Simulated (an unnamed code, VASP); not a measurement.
# What PBE and HSE06 cost for Al16SiN14

The system is a supercell of composition Al16SiN14. A run at the HSE06 level (31 atoms, 1×1×1 shifted k mesh) finished in 6.8 s in the unnamed code, on 8 threads of an Intel Xeon 6975P-C (Granite Rapids), building on an earlier run.

Cell: 31 atoms, edges of 6.260, 6.260 and 10.035 Å, angles of 90°, 90° and 120°, 10.98 Å³ per atom. Single points with forces, run with the unnamed code. Settings: a 1×1×1 shifted k mesh; no spin polarisation. Each one ran with 8 threads of an Intel Xeon 6975P-C (Granite Rapids).

| Method | Basis | Gap (eV) | Largest force (eV/Å) | Wall time | Notes |
| --- | --- | --- | --- | --- | --- |
| PBE | PAW (an earlier set), 550 eV | 1.55 | 0.022 | 1.3 s |  |
| r²SCAN | PAW (an earlier set), 500 eV | 1.85 | 0.229 | 1.7 s |  |
| HSE06 | PAW (an earlier set), 420 eV | 2.47 | 0.309 | 6.8 s | started from an earlier run; also populations and analysis of states |

No ratio to PBE is drawn for r²SCAN or HSE06, since the runs differ in settings. At one k point in this cell, the results of HSE06 may be off.

The cell is the same as above. Single points with forces and stress, computed with VASP 6.6.1. Settings: no spin polarisation.

| Method | Basis | k mesh | Gap (eV) | Pressure (GPa) | Largest force (eV/Å) | Hardware | Notes |
| --- | --- | --- | --- | --- | --- | --- | --- |
| PBE | PAW (Al, N, Si), 520 eV | 1×1×1 | 1.03 | 9.3 | 2.165 | 1 MPI rank, Intel Xeon Platinum 8481C (Sapphire Rapids) |  |
| r²SCAN | PAW (Al, N, Si), 580 eV | 1×1×1 shifted | 1.84 | 3.7 | 0.237 | 1 MPI rank, Intel Xeon | symmetry off |
| HSE06 | PAW (Al, N, Si), 520 eV | 1×1×1 shifted | 2.52 | 2.7 | 0.316 | 1 MPI rank, Intel Xeon | PRECFOCK = Fast; symmetry off |

The HSE06 (unnamed code) run was launched with `dft run input.yaml --threads 8 --pin off --max-ram 18841MiB --backend cpu --events-out ev --progress --plain --runs-dir out`.

Times are wall-clock times, each measured once on a shared host, where other jobs can slow it. The times of the unnamed code are those of a development build of December 2026. Gaps lie between the cell's highest filled and lowest empty level on the k mesh. The 1×1×1 mesh is coarse, and a denser one would cost more. The results hold for the settings shown, and need not be converged.
